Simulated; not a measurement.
# AlSi2HO at 2 levels of theory: results, times and hardware

AlSi2HO has 5 atoms, and is taken here as neutral and with spin multiplicity 1. A run at the r²SCAN-D4/def2-SVP level (73 basis functions) needed 1.2 s, on 1 thread of an Intel Xeon 6975P-C (Granite Rapids).

Neighbour distances: Si–Si 2.20 Å, Al–Si 2.45 to 2.55 Å, Al–O 1.58 Å, Si–H 1.50 Å. Single points, computed with an electronic-structure code. Hardware for each run: 1 thread of an Intel Xeon 6975P-C (Granite Rapids).

| Method | Basis | Energy (hartree) | HOMO–LUMO gap (eV) | Wall time | Notes |
| --- | --- | --- | --- | --- | --- |
| r²SCAN-D4 | def2-SVP (73 functions) | −896.73047 | 1.55 | 1.2 s | no search from other starts |
| HF | STO-3G (33 functions) | −884.39411 | – | 0.18 s |  |

No cost ratio is given, since the runs differ in settings.

The r²SCAN-D4/def2-SVP run was launched with `dft run input.yaml --threads 1 --pin off --max-ram 2610MiB --events-out events.jsonl --progress --plain --runs-dir runs`.

Times are wall-clock times, each measured once on a host shared with other jobs, which makes it rough. The program was a development build of December 2026, and later builds may differ in speed. Unless noted, its times include a search for a lower state from other starts. The results hold for the settings shown, and need not be converged.
